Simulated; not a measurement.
# How long does r²SCAN take for B2H2Br2Cl2?

B2H2Br2Cl2 (SMILES ClBBr.ClBBr) has 8 atoms, and is taken here as neutral and with spin multiplicity 1. A run at the r²SCAN-D4/def2-SVP level (138 basis functions) needed 4.2 s, on 2 threads of an Arm Neoverse V1. Every run below took under ten seconds.

Neighbour distances: B–Br 1.87 Å, B–Cl 1.69 Å, B–H 1.17 Å. No bond of normal length joins BHBrCl and BHBrCl, which come within 3.63 Å. Single points, computed with an electronic-structure code. Hardware for each run: 2 threads of an Arm Neoverse V1.

| Method | Basis | Energy (hartree) | HOMO–LUMO gap (eV) | Wall time | Notes |
| --- | --- | --- | --- | --- | --- |
| r²SCAN-D4 | def2-SVP (138 functions) | −6118.68956 | 5.02 | 4.2 s | no search from other starts |
| HF | STO-3G (66 functions) | −6048.53517 | – | 0.63 s |  |

No cost ratio is given, since the runs differ in settings.

The r²SCAN-D4/def2-SVP run was launched with `dft run input.yaml --threads 2 --pin off --max-ram 6090MiB --events-out events.jsonl --progress --plain --runs-dir runs`.

Times are wall-clock times, each measured once on a host shared with other jobs, which makes it rough. The times of the program are those of a development build of December 2026. Unless noted, its times include a search for a lower state from other starts. The results hold for the settings shown, and need not be converged.
